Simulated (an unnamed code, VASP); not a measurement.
# The cost of calculations on ScOF

The system is a crystal of composition ScOF. A relaxation of cell and atoms at the r²SCAN+rVV10 level (6 atoms, 12×12×4 k mesh) finished in 41 min in VASP, with 1 MPI rank on an AMD EPYC (Zen 5).

Starting cell: 6 atoms, space group P6_3/mmc, edges of 3.594, 3.594 and 5.368 Å, angles of 90°, 90° and 120°, 10.01 Å³ per atom. Relaxation of cell and atoms, computed with VASP 6.6.1. Settings: plane waves to 660 eV with PAW (F, O, Sc_sv); a 12×12×4 k mesh; no spin polarisation. r²SCAN+rVV10 took 41 min with 1 MPI rank on an AMD EPYC (Zen 5). Result: relaxed volume 10.08 Å³/atom, no gap.

The time of r²SCAN+rVV10 includes a first relaxation with PBE, which took 7.1 min.

Starting cell: 6 atoms, space group P6_3/mmc, edges of 3.496, 3.496 and 5.921 Å, angles of 90°, 90° and 120°, 10.44 Å³ per atom. Relaxation of cell and atoms, computed with the unnamed code. Settings: plane waves to 420 eV with PAW; a 6×6×4 k mesh; no spin polarisation. PBE result: relaxed volume 10.45 Å³/atom, gap 1.82 eV.

Each step of the r²SCAN+rVV10 run was launched with `mpirun -np 1 vasp_std > vasp.out`.

Each time is the wall time of a single run on a shared host, where other jobs can slow it. The unnamed code was a development build of December 2026. Gaps are read on the k mesh, which can miss the band edges. The results hold for the settings shown, and need not be converged.
